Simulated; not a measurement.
# How long does r²SCAN take for LaNi2Si2?

The system is a crystal of composition LaNi2Si2. A relaxation of cell and atoms at the r²SCAN level (5 atoms, 8×8×8 k mesh) needed 65 s, on 8 threads of an Arm Neoverse V2. Every run below took under five minutes.

Starting cell: 5 atoms, space group I4/mmm, edges of 5.920 Å, angles of 140.7°, 140.7° and 56.7°, 16.49 Å³ per atom. Relaxations of cell and atoms, run with an electronic-structure code. Settings: an 8×8×8 k mesh. Each one ran with 8 threads of an Arm Neoverse V2.
- PBE (plane waves to 420 eV with PAW; no spin polarisation): 9.2 s; relaxed volume 16.47 Å³/atom, no gap
- PBEsol (plane waves to 420 eV with PAW; no spin polarisation): 9.4 s; relaxed volume 15.87 Å³/atom, no gap
- r²SCAN (plane waves to 500 eV with PAW; spin-polarised; also populations): 65 s; relaxed volume 16.27 Å³/atom, no gap

No ratio to PBE is drawn for r²SCAN, since the runs differ in settings.

The r²SCAN run was launched with `dft run input.yaml --threads 8 --pin off --max-ram 14336MiB --backend cpu --events-out ev --progress --plain --runs-dir out`.

Times are wall-clock times, each measured once on a host shared with other jobs, which makes it rough. The program was a development build of December 2026, and later builds may differ in speed. With spin, its times can include a search for a lower state. Some runs may not have reached the lowest state. Results belong to these settings; their convergence is not shown here.
